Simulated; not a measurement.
# How long does r²SCAN take for GaAlSiH5OF?

GaAlSiH5OF has 10 atoms, and is taken here as neutral and with spin multiplicity 1. A run at the r²SCAN-D4/def2-SVP level (121 basis functions) took 3.6 s, on 2 threads of an Intel Xeon Platinum 8375C (Ice Lake).

Neighbour distances include: Ga–Al 2.55 Å, Al–F 1.66 Å, Si–O 1.64 Å, Al–O 1.70 Å. Single points, run with an electronic-structure code. Each one ran with 2 threads of an Intel Xeon Platinum 8375C (Ice Lake).

| Method | Basis | Energy (hartree) | HOMO–LUMO gap (eV) | Wall time | Notes |
| --- | --- | --- | --- | --- | --- |
| r²SCAN-D4 | def2-SVP (121 functions) | −2634.28398 | 3.21 | 3.6 s | no search from other starts |
| HF | STO-3G (51 functions) | −2600.29523 | – | 3.3 s |  |

No cost ratio is given, since the runs differ in settings.

The r²SCAN-D4/def2-SVP run was launched with `dft run input.yaml --threads 2 --pin off --max-ram 4350MiB --events-out events.jsonl --progress --plain --runs-dir runs`.

Each time is the wall time of a single run on a shared host, where other jobs can slow it. The program was a development build of December 2026, and later builds may differ in speed. Unless noted, its times include a search for a lower state from other starts. The results hold for the settings shown, and need not be converged.
